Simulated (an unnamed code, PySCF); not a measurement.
# How long does CCSD(T) take for C4H5BF2S?

C4H5BF2S (SMILES CC(=S)C=CB(F)F) has 13 atoms, and is taken here as neutral and with spin multiplicity 1. A run at the CCSD(T)/def2-SVP level (141 basis functions) took 33 s in the unnamed code, on 4 threads of an Arm Neoverse V2.

Neighbour distances include: C–S 1.64 Å, B–F 1.32 Å, C–C 1.35 to 1.50 Å, B–C 1.55 Å. Single points, computed with the unnamed code. Hardware for each run: 4 threads of an Arm Neoverse V2.
- MP2 (def2-TZVPP, 329 functions; 12 frozen orbitals): 12 s; energy −777.15066 hartree, correlation energy −1.40012 hartree
- CCSD(T) (def2-SVP, 141 functions; 12 frozen orbitals): 33 s; energy −776.35992 hartree, correlation energy −1.19565 hartree

No cost ratio is given, since the runs differ in settings.

Another geometry was used too. Neighbour distances include: C–S 1.64 Å, B–F 1.32 Å, C–C 1.35 to 1.49 Å, B–C 1.55 Å. NMR calculation, computed with PySCF 2.14.0 (with in-house routines). Settings: pcSseg-1 (168 functions); density fitting; PBE0. Result: mean C shielding 37.9 ppm, mean H shielding 26.82 ppm, HOMO–LUMO gap 3.33 eV.

Neighbour distances include: C–S 1.64 Å, B–F 1.32 Å, C–C 1.35 to 1.49 Å, B–C 1.55 Å. Single point, computed with the unnamed code. Settings: def2-SVP (141 functions); no search from other starts. r²SCAN-D4 took 1.8 s on 4 threads of an Arm Neoverse V2. Result: energy −777.63183 hartree.

The CCSD(T)/def2-SVP run was launched with `dft run input.yaml --threads 4 --pin off --max-ram 7830MiB --events-out events.jsonl --progress --plain --runs-dir runs`.

Times are wall-clock times, each measured once on a shared host, where other jobs can slow it. The times of the unnamed code are those of a development build of December 2026. Unless noted, its times include a search for a lower state from other starts. Results belong to these settings; their convergence is not shown here.
